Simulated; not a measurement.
# How long does PBE0 take for Al9P9H24?

Al9P9H24 has 42 atoms, and is taken here as neutral and with spin multiplicity 3, which need not be its ground state. A run at the PBE0-D4/def2-TZVP level (810 basis functions) took 29 s, on one NVIDIA H100 GPU and 2 threads of an AMD EPYC 7R13 (Zen 3). Every run below took under a minute.

Neighbour distances: Al–P 2.39 to 2.48 Å, P–H 1.43 Å, Al–H 1.60 Å. Single points, computed with an electronic-structure code. Settings: def2-TZVP (810 functions); unrestricted; no search from other starts; density fitting. Hardware for each run: one NVIDIA H100 GPU and 2 threads of an AMD EPYC 7R13 (Zen 3).

| Method | Energy (hartree) | Wall time | Notes |
| --- | --- | --- | --- |
| PBE-D4 | −5266.37470 | 28 s | started from an earlier run |
| PBE0-D4 | −5266.85655 | 29 s |  |

No cost ratio is given, since the runs differ in settings.

The PBE0-D4 run was launched with `dft run in.yaml --threads 2 --pin off --events-out ev --progress --plain --max-ram 32768MiB --backend cuda --devices 0, --max-vram 18GiB`.

Each time is the wall time of a single run on a host shared with other jobs, which makes it rough. Other jobs may have used the GPU too. The times of the program are those of a development build of December 2026. Results belong to these settings; their convergence is not shown here.
